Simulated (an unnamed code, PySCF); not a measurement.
# CH7BN: results and run times by method

CH7BN (SMILES C[BH2-]N) has 10 atoms, and is taken here with a charge of −1 and with spin multiplicity 1. A run at the CCSD(T)/def2-SVPD level (116 basis functions) finished in 8.1 s in the unnamed code, on 2 threads of an Arm Neoverse V2.

Neighbour distances include: B–N 1.56 Å, B–C 1.64 Å, N–H 1.02 Å, C–H 1.11 Å. Single points, run with the unnamed code. Each one ran with 2 threads of an Arm Neoverse V2.

| Method | Basis | Energy (hartree) | Correlation energy (hartree) | HOMO–LUMO gap (eV) | Wall time | Notes |
| --- | --- | --- | --- | --- | --- | --- |
| PBE0 | def2-TZVPD (174 functions) | −121.84387 | – | 4.51 | 2.8 s | also forces |
| MP2 | def2-TZVPPD (230 functions) | −121.67904 | −0.55564 | – | 3.6 s | 3 frozen orbitals |
| CCSD(T) | def2-SVPD (116 functions) | −121.52584 | −0.53244 | – | 8.1 s | 3 frozen orbitals |

No ratio to PBE0/def2-TZVPD is drawn for MP2/def2-TZVPPD or CCSD(T)/def2-SVPD, since the runs differ in settings.

Another geometry was used too. Neighbour distances include: B–N 1.57 Å, B–C 1.65 Å, N–H 1.02 Å, C–H 1.09 to 1.10 Å. Single points with forces, computed with PySCF 2.14.0. Hardware for each run: 1 thread of an Intel Xeon at 2.7 GHz.

| Method | Basis | Energy (hartree) | Correlation energy (hartree) | HOMO–LUMO gap (eV) | Notes |
| --- | --- | --- | --- | --- | --- |
| PBE | def2-SVP (77 functions) | −121.66646 | – | 4.71 |  |
| HF | def2-SVP (77 functions) | −120.97890 | – | 13.54 |  |
| PBE0 | def2-SVP (77 functions) | −121.69509 | – | 7.05 |  |
| MP2 | 6-31+G* (68 functions) | −121.47309 | −0.40384 | – | 3 frozen orbitals |

The highest filled level lies above zero in at least one run, where the extra charge is then held only by the finite basis.

The CCSD(T)/def2-SVPD run was launched with `dft run input.yaml --threads 2 --pin off --max-ram 4350MiB --events-out events.jsonl --progress --plain --runs-dir runs`.

Times are wall-clock times, each measured once on a shared host, where other jobs can slow it. The times of the unnamed code are those of a development build of December 2026. Unless noted, its times include a search for a lower state from other starts. The results hold for the settings shown, and need not be converged.
